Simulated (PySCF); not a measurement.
# The cost of calculations on C2H6OSSi

C2H6OSSi has 11 atoms, and is taken here as neutral and with spin multiplicity 1. An NMR calculation at the B3LYP/pcSseg-2 level (278 basis functions) finished in 37 s in PySCF, on 1 thread of an Arm Neoverse V1. Every run below took under a minute.

Neighbour distances include: Si–S 2.68 Å, S–O 1.50 Å, C–S 1.86 to 1.87 Å, Si–C 1.90 Å. NMR calculations, computed with PySCF 2.14.0 (with in-house routines). Settings: pcSseg-2 (278 functions); density fitting. Each run used 1 thread of an Arm Neoverse V1.

| Method | Mean C shielding (ppm) | Mean H shielding (ppm) | HOMO–LUMO gap (eV) | Wall time |
| --- | --- | --- | --- | --- |
| KT3 | 141.1 | 27.84 | 3.91 | 52 s |
| PBE | 137.2 | 27.57 | 3.88 | 49 s |
| B3LYP | 135.6 | 27.92 | 5.52 | 37 s |
| B97-2 | 142.6 | 27.91 | 5.69 | 38 s |
| PBE0 | 142.7 | 27.76 | 5.95 | 37 s |

On like hardware and at like settings, PBE0 took about 0.75 times as long as PBE. A ratio under one can come from fewer iterations or a quieter host.

Times are wall-clock times, each measured once on a host shared with other jobs, which makes it rough. The results hold for the settings shown, and need not be converged.
